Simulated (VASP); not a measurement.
# Timings for Sn11: LDA and r²SCAN

The system is a supercell of composition Sn11. A run at the r²SCAN level (11 atoms, 2×2×3 k mesh) needed 11 min in VASP, with 1 MPI rank on an AMD EPYC (Zen 5).

Cell: 11 atoms, edges of 10.218, 6.812 and 6.812 Å, angles of 119.1°, 117.2° and 93.3°, 31.28 Å³ per atom. Single points with forces and stress, run with VASP 6.6.1. Settings: a 2×2×3 k mesh; no spin polarisation. Each run used 1 MPI rank on an AMD EPYC (Zen 5).

| Method | Basis | Gap (eV) | Pressure (GPa) | Largest force (eV/Å) | Wall time | Notes |
| --- | --- | --- | --- | --- | --- | --- |
| LDA | PAW (Sn_d), 400 eV | none | −5.5 | 0.184 | 4.0 min | also fields on a grid |
| r²SCAN | PAW (Sn_d), 440 eV | none | −3.3 | 0.147 | 11 min |  |

No cost ratio is given, since the runs differ in settings. The time of r²SCAN includes a first step with PBE, which took 3.1 min.

Each step of the r²SCAN run was launched with `mpirun -np 1 vasp_std > vasp.out`.

Times are wall-clock times, each measured once on a host shared with other jobs, which makes it rough. The 2×2×3 mesh is coarse, and a denser one would cost more. The results hold for the settings shown, and need not be converged.
